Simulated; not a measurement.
Timings for Ge3S6: PBE, MP2 and more

Ge3S6 has 9 atoms, and is taken here as neutral and with spin multiplicity 1. A run at the MP2/def2-SVP level (204 basis functions) took 11 s, on 4 threads of an Arm Neoverse V1, building on an earlier run. Every run below took under a minute.

Neighbour distances: Ge–S 2.02 to 2.21 Å. Single points, computed with an electronic-structure code. Settings: no search from other starts. Each one ran with 4 threads of an Arm Neoverse V1.

Method        Basis                      Energy (hartree)  Correlation energy (hartree)  HOMO–LUMO gap (eV)  Wall time  Notes
BLYP-D4       def2-TZVP (366 functions)  −8620.69462       –                             2.44                10 s       started from an earlier run
PBE-D4        def2-TZVP (366 functions)  −8618.55323       –                             2.53                10 s       started from an earlier run
r²SCAN-D4     def2-TZVP (366 functions)  −8620.29589       –                             2.87                28 s       started from an earlier run; also forces
HF            STO-3G (108 functions)     −8514.46403       –                             9.72                1.9 s
CAM-B3LYP-D4  def2-TZVP (366 functions)  −8620.87839       –                             6.48                34 s       started from an earlier run
PBE0-D4       def2-TZVP (366 functions)  −8618.87450       –                             4.32                43 s       started from an earlier run
MP2           def2-SVP (204 functions)   −8611.32751       −1.40134                      –                   11 s       57 frozen orbitals; started from an earlier run

No ratio to PBE-D4/def2-TZVP is drawn for the higher levels, because of different settings or a start from an earlier run.

The MP2/def2-SVP run was launched with:
    dft run in.yaml --threads 4 --pin off --events-out ev --progress --plain --max-ram 6963MiB

Each time is the wall time of a single run on a host shared with other jobs, which makes it rough. The times of the program are those of a development build of December 2026. The results hold for the settings shown, and need not be converged.
